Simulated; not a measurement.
NbN: results and run times by method

The system is a crystal of composition NbN. A relaxation of cell and atoms at the r²SCAN level (2 atoms, 16×16×16 k mesh) took 27 s, on 1 thread of an Arm Neoverse V1.

Starting cell: 2 atoms, space group Fm-3m, edges of 3.103 Å, angles of 60°, 10.57 Å³ per atom. Relaxations of cell and atoms, run with an electronic-structure code. Further output: fields on a grid. Settings: a 16×16×16 k mesh; no spin polarisation. Each one ran with 1 thread of an Arm Neoverse V1.

Method  Basis        Relaxed volume (Å³/atom)  Gap (eV)  Wall time
LDA     PAW, 420 eV  10.33                     none      24 s
PBE     PAW, 420 eV  10.81                     none      24 s
r²SCAN  PAW, 500 eV  10.73                     none      27 s

No ratio to PBE is drawn for r²SCAN, since the runs differ in settings.

The r²SCAN run was launched with:
    dft run input.yaml --threads 1 --pin off --max-ram 2560MiB --backend cpu --events-out ev --progress --plain --runs-dir out

Each time is the wall time of a single run on a shared host, where other jobs can slow it. The times of the program are those of a development build of December 2026. The results hold for the settings shown, and need not be converged.
